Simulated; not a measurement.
Timings for CH3OSSi: PBE, CCSD(T) and more

CH3OSSi has 7 atoms, and is taken here with a charge of +1 and with spin multiplicity 1. A run at the CCSD(T)/def2-TZVPP level (188 basis functions) needed 57 s, on 2 threads of an Arm Neoverse V1. Every run below took under a minute.

Neighbour distances include: Si–S 2.07 Å, S–O 1.62 Å, Si–C 1.72 Å, O–H 0.97 Å. Single points, computed with an electronic-structure code. Settings: def2-TZVPP (188 functions). Hardware for each run: 2 threads of an Arm Neoverse V1.

Method     Energy (hartree)  Correlation energy (hartree)  HOMO–LUMO gap (eV)  Wall time  Notes
PBE-D4     −802.07876        –                             –                   2.1 s
r²SCAN-D4  −802.39813        –                             –                   4.8 s
B3LYP-D4   −802.55653        –                             –                   2.9 s
PBE0-D4    −802.12256        –                             3.87                3.1 s
ωB97M-V    −802.42495        –                             –                   10 s
CCSD(T)    −801.37408        −0.74137                      –                   57 s       12 frozen orbitals

With matching settings and hardware, r²SCAN-D4 took about 2.3 times as long as PBE-D4, ωB97M-V about 4.8 times and CCSD(T) about 27 times.

The CCSD(T) run was launched with:
    dft run in.yaml --threads 2 --pin off --events-out ev --progress --plain --max-ram 4352MiB

Times are wall-clock times, each measured once on a shared host, where other jobs can slow it. The times of the program are those of a development build of December 2026. Unless noted, its times include a search for a lower state from other starts. Results belong to these settings; their convergence is not shown here.
